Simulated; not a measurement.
# Ga46CN48: results and run times by method

The system is a supercell of composition Ga46CN48 with a charge of −2 per cell. A run at the HSE06 level (95 atoms, 1×1×1 shifted k mesh) finished in 86 s, on one NVIDIA H100 GPU and 4 threads of an AMD EPYC 7R13 (Zen 3). Every run below took under five minutes.

Cell: 95 atoms, edges of 9.548, 11.025 and 10.371 Å, angles of 90°, 11.49 Å³ per atom. Single point with forces, populations, fields on a grid and analysis of states, computed with an electronic-structure code. Settings: plane waves to 420 eV with PAW; a 1×1×1 shifted k mesh; no spin polarisation; symmetry off. HSE06 took 86 s on one NVIDIA H100 GPU and 4 threads of an AMD EPYC 7R13 (Zen 3). Result: gap 3.07 eV, largest force 0.188 eV/Å.

Starting cell: 95 atoms, edges of 9.548, 11.025 and 10.371 Å, angles of 90°, 11.49 Å³ per atom. Its atoms' positions may differ from those above. Relaxation of the atoms, computed with an electronic-structure code. Further output: populations. Settings: plane waves to 420 eV with PAW; a 1×1×1 shifted k mesh; no spin polarisation; symmetry off. PBEsol took 28 s on one NVIDIA H100 GPU and 4 threads of an AMD EPYC 7R13 (Zen 3). Result: gap 1.78 eV.

The HSE06 run was launched with `dft run in.yaml --threads 4 --pin off --max-ram 61750MiB --runs-dir r --events-out ev --progress --plain --backend cuda --devices 0, --max-vram 37GiB`.

Times are wall-clock times, each measured once on a host shared with other jobs, which makes it rough. Other jobs may have used the GPU too. The program was a development build of December 2026, and later builds may differ in speed. Gaps lie between the cell's highest filled and lowest empty level on the k mesh. Results belong to these settings; their convergence is not shown here.
